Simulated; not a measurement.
The cost of calculations on ZrCu5

The system is a crystal of composition ZrCu5. A relaxation of cell and atoms at the r²SCAN level (6 atoms, 10×10×10 k mesh) took 4.8 min, on 1 thread of an Intel Xeon Platinum 8259CL (Cascade Lake).

Starting cell: 6 atoms, space group F-43m, edges of 4.858 Å, angles of 60°, 13.51 Å³ per atom. Relaxations of cell and atoms, computed with an electronic-structure code. Settings: a 10×10×10 k mesh; no spin polarisation.

Method      Basis        Relaxed volume (Å³/atom)  Gap (eV)  Wall time  Hardware                                             Notes
PBE-D3(BJ)  PAW, 420 eV  13.03                     none      2.6 min    1 thread, Intel Xeon at 2.7 GHz
r²SCAN      PAW, 500 eV  13.25                     none      4.8 min    1 thread, Intel Xeon Platinum 8259CL (Cascade Lake)  also fields on a grid

No cost ratio is given, since the runs differ in hardware and settings.

The r²SCAN run was launched with:
    dft run input.yaml --threads 1 --pin off --max-ram 2560MiB --backend cpu --events-out ev --progress --plain --runs-dir out

Times are wall-clock times, each measured once on a host shared with other jobs, which makes it rough. The program was a development build of December 2026, and later builds may differ in speed. The results hold for the settings shown, and need not be converged.
